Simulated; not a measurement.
# SiPNH4O: results and run times by method

SiPNH4O has 8 atoms, and is taken here as neutral and with spin multiplicity 1. A run at the CCSD(T)/def2-TZVPP level (202 basis functions) took 71 s, on 2 threads of an Arm Neoverse V1.

Neighbour distances include: Si–P 2.46 Å, P–O 1.68 Å, P–N 1.73 Å, Si–O 1.67 Å. Single points, computed with an electronic-structure code. Hardware for each run: 2 threads of an Arm Neoverse V1.

| Method | Basis | Energy (hartree) | Correlation energy (hartree) | HOMO–LUMO gap (eV) | Dipole (D) | Wall time | Notes |
| --- | --- | --- | --- | --- | --- | --- | --- |
| LDA | def2-TZVPP (202 functions) | −759.95217 | – | 3.38 | – | 1.5 s |  |
| BLYP-D4 | def2-TZVPP (202 functions) | −763.34528 | – | 3.60 | – | 2.7 s |  |
| B97M-V | def2-TZVPP (202 functions) | −763.17234 | – | 4.11 | – | 12 s |  |
| r²SCAN-D4 | def2-TZVPP (202 functions) | −763.24856 | – | 4.07 | 1.88 | 6.5 s | also forces |
| HSE06-D4 | def2-TZVPP (202 functions) | −762.95643 | – | 4.91 | – | 3.8 s |  |
| LC-ωPBE | def2-TZVPP (202 functions) | −763.09359 | – | 10.62 | – | 3.2 s |  |
| PBE0-D4 | def2-TZVPP (202 functions) | −762.97631 | – | 5.69 | – | 3.4 s |  |
| PBE-QIDH | def2-TZVPP (202 functions) | −762.78504 | – | – | – | 7.0 s | 12 frozen orbitals |
| MP2 | def2-QZVPP (374 functions) | −762.24943 | −0.75982 | – | – | 21 s | 12 frozen orbitals |
| RPA@PBE | def2-TZVPP (202 functions) | −762.56339 | −1.15870 | – | – | 5.5 s | 12 frozen orbitals |
| CCSD(T) | def2-TZVPP (202 functions) | −762.22946 | −0.76626 | – | – | 71 s | 12 frozen orbitals |

At the same numerical settings on the same kind of machine, PBE-QIDH/def2-TZVPP took about 4.8 times as long as LDA/def2-TZVPP, RPA@PBE/def2-TZVPP about 3.8 times and CCSD(T)/def2-TZVPP about 49 times. No ratio to LDA/def2-TZVPP is drawn for r²SCAN-D4/def2-TZVPP or MP2/def2-QZVPP, since the runs differ in settings.

The CCSD(T)/def2-TZVPP run was launched with `dft run in.yaml --threads 2 --pin off --events-out ev --progress --plain --max-ram 4352MiB`.

Each time is the wall time of a single run on a shared host, where other jobs can slow it. The times of the program are those of a development build of December 2026. Unless noted, its times include a search for a lower state from other starts. Results belong to these settings; their convergence is not shown here.
